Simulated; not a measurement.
# How long does CCSD(T) take for C4H6Zn?

C4H6Zn has 11 atoms, and is taken here as neutral and with spin multiplicity 1. A run at the CCSD(T)/def2-TZVPP level (272 basis functions) needed 26 s, on one NVIDIA H100 GPU and 2 threads of an AMD EPYC 7R13 (Zen 3).

Neighbour distances: Zn–C 1.99 to 2.38 Å, C–C 1.32 to 1.55 Å, C–H 1.08 to 1.09 Å. Single points, computed with an electronic-structure code. Each one ran with one NVIDIA H100 GPU and 2 threads of an AMD EPYC 7R13 (Zen 3).

| Method | Basis | Energy (hartree) | Correlation energy (hartree) | HOMO–LUMO gap (eV) | Dipole (D) | Wall time | Notes |
| --- | --- | --- | --- | --- | --- | --- | --- |
| PBE-D4 | def2-TZVPP (272 functions) | −1934.91539 | – | 2.52 | 0.64 | 22 s | also forces |
| r²SCAN-D4 | def2-TZVPP (272 functions) | −1935.27511 | – | 2.86 | 0.74 | 27 s | also forces |
| PBE0-D4 | def2-TZVPP (272 functions) | −1934.94682 | – | 4.31 | – | 24 s |  |
| ωB97M-V | def2-TZVPP (272 functions) | −1935.20485 | – | 8.10 | 1.47 | 27 s | also forces |
| ωB97X-V | def2-TZVPP (272 functions) | −1935.16314 | – | 8.33 | – | 23 s |  |
| B2PLYP | def2-TZVPP (272 functions) | −1934.95667 | – | – | – | 27 s | 13 frozen orbitals |
| MP2 | def2-QZVPP (508 functions) | −1934.00321 | −1.25724 | – | – | 27 s | 13 frozen orbitals |
| CCSD(T) | def2-TZVPP (272 functions) | −1933.91131 | −1.21318 | – | – | 26 s | 13 frozen orbitals |

No ratio to PBE-D4/def2-TZVPP is drawn for the higher levels, because of different settings or a GPU on a shared host. A busy host probably lengthened these runs.

The CCSD(T)/def2-TZVPP run was launched with `dft run in.yaml --threads 2 --pin off --events-out ev --progress --plain --max-ram 32768MiB --backend cuda --devices 0, --max-vram 18GiB`.

Each time is the wall time of a single run on a host shared with other jobs, which makes it rough. Other jobs may have used the GPU too. The times of the program are those of a development build of December 2026. Unless noted, its times include a search for a lower state from other starts. Results belong to these settings; their convergence is not shown here.
